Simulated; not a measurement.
# What B97 and B2GP-PLYP cost for CH6Al2O2Si

CH6Al2O2Si has 12 atoms, and is taken here with a charge of +1 and with spin multiplicity 2. A run at the B2GP-PLYP/x2c-TZVPPall level (303 basis functions) finished in 3.8 min, on 4 threads of an Arm Neoverse V1. Every run below took under five minutes.

Neighbour distances include: Al–Si 2.47 Å, Al–Al 2.37 Å, Si–O 1.66 Å, Al–O 1.73 to 1.74 Å. Single points, run with an electronic-structure code. Settings: unrestricted. Hardware for each run: 4 threads of an Arm Neoverse V1.

| Method | Basis | Energy (hartree) | Wall time | Notes |
| --- | --- | --- | --- | --- |
| B97 | def2-TZVP (240 functions) | −966.28956 | 21 s |  |
| B2GP-PLYP | x2c-TZVPPall (303 functions) | −967.41731 | 3.8 min | 18 frozen orbitals; also forces |

No cost ratio is given, since the runs differ in settings.

The B2GP-PLYP/x2c-TZVPPall run was launched with `dft run in.yaml --threads 4 --pin off --events-out ev --progress --plain --max-ram 10444MiB`.

Each time is the wall time of a single run on a shared host, where other jobs can slow it. The times of the program are those of a development build of December 2026. Unless noted, its times include a search for a lower state from other starts. Results belong to these settings; their convergence is not shown here.
